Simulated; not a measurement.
# How long does CCSD(T) take for C3H5AlF2?

C3H5AlF2 (SMILES CC=[CH][Al]([F])[F]) has 11 atoms, and is taken here as neutral and with spin multiplicity 1. A run at the CCSD(T)/def2-SVP level (113 basis functions) needed 16 s, on 2 threads of an Arm Neoverse V2.

Neighbour distances: Al–F 1.66 Å, Al–C 1.91 Å, C–C 1.35 to 1.50 Å, C–H 1.10 Å. Single points, run with an electronic-structure code. Each run used 2 threads of an Arm Neoverse V2.
- PBE0 (def2-SVPD, 170 functions; also forces): 6.0 s; energy −558.84079 hartree, HOMO–LUMO gap 6.87 eV, dipole 3.34 D
- MP2 (def2-TZVPP, 267 functions; 10 frozen orbitals): 7.2 s; energy −558.67525 hartree, correlation energy −1.06878 hartree
- CCSD(T) (def2-SVP, 113 functions; 10 frozen orbitals): 16 s; energy −558.03287 hartree, correlation energy −0.89871 hartree

No ratio to PBE0/def2-SVPD is drawn for MP2/def2-TZVPP or CCSD(T)/def2-SVP, since the runs differ in settings.

Another geometry was used too. Neighbour distances: Al–F 1.65 Å, Al–C 1.96 Å, C–C 1.33 to 1.49 Å, C–H 1.09 Å. Single point, run with an electronic-structure code. Settings: def2-SVP (113 functions); no search from other starts. r²SCAN-D4 took 2.3 s on 2 threads of an Arm Neoverse V2. Result: energy −559.07278 hartree.

The CCSD(T)/def2-SVP run was launched with `dft run input.yaml --threads 2 --pin off --max-ram 4350MiB --events-out events.jsonl --progress --plain --runs-dir runs`.

Times are wall-clock times, each measured once on a host shared with other jobs, which makes it rough. The program was a development build of December 2026, and later builds may differ in speed. Unless noted, its times include a search for a lower state from other starts. The results hold for the settings shown, and need not be converged.
